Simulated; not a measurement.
# How long does HSE06 take for CrI2?

The system is a crystal of composition CrI2. A run at the HSE06 level (6 atoms, 6×6×2 k mesh) finished in 3.9 min, on 4 threads of an Intel Xeon 6975P-C (Granite Rapids).

Cell: 6 atoms, space group Cmc2_1, edges of 4.079, 4.079 and 14.830 Å, angles of 90°, 90° and 118.5°, 36.15 Å³ per atom. Single points with forces, stress and populations, run with an electronic-structure code. Settings: spin-polarised.

| Method | Basis | k mesh | Gap (eV) | Pressure (GPa) | Largest force (eV/Å) | Net moment (μB) | Wall time | Hardware | Notes |
| --- | --- | --- | --- | --- | --- | --- | --- | --- | --- |
| PBE | PAW, 420 eV | 8×8×2 | none | 0.0 | 0.001 | 8.00 | 34 s | 4 threads, Arm Neoverse V2 |  |
| r²SCAN | PAW, 500 eV | 8×8×2 | none | 0.2 | 0.229 | 8.00 | 45 s | 4 threads, Intel Xeon 6975P-C (Granite Rapids) | also fields on a grid |
| HSE06 | PAW, 420 eV | 6×6×2 | 1.46 | 0.5 | 0.262 | 8.00 | 3.9 min | 4 threads, Intel Xeon 6975P-C (Granite Rapids) | also fields on a grid |

No ratio to PBE is drawn for r²SCAN or HSE06, since the runs differ in hardware and settings.

The HSE06 run was launched with `dft run input.yaml --threads 4 --pin off --max-ram 7168MiB --backend cpu --events-out ev --progress --plain --runs-dir out`.

Times are wall-clock times, each measured once on a shared host, where other jobs can slow it. The times of the program are those of a development build of December 2026. With spin, its times can include a search for a lower state. Gaps are read on the k mesh, which can miss the band edges. The results hold for the settings shown, and need not be converged.
